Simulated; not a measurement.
# C3H6Al2: results and run times by method

C3H6Al2 (SMILES CC#[C][AlH][AlH2]) has 11 atoms, and is taken here as neutral and with spin multiplicity 1. A run at the r²SCAN-D4/def2-SVP level (108 basis functions) took 2.1 s, on 2 threads of an Arm Neoverse V2.

Neighbour distances include: Al–Al 2.50 Å, Al–C 1.96 Å, C–C 1.22 to 1.45 Å, Al–H 1.60 to 1.62 Å. Single points, computed with an electronic-structure code. Each run used 2 threads of an Arm Neoverse V2.
- r²SCAN-D4 (def2-SVP, 108 functions; no search from other starts): 2.1 s; energy −602.30715 hartree
- HF (STO-3G, 39 functions): 0.16 s; energy −593.58950 hartree

No cost ratio is given, since the runs differ in settings.

The r²SCAN-D4/def2-SVP run was launched with `dft run input.yaml --threads 2 --pin off --max-ram 4350MiB --events-out events.jsonl --progress --plain --runs-dir runs`.

Each time is the wall time of a single run on a shared host, where other jobs can slow it. The program was a development build of December 2026, and later builds may differ in speed. Unless noted, its times include a search for a lower state from other starts. The results hold for the settings shown, and need not be converged.
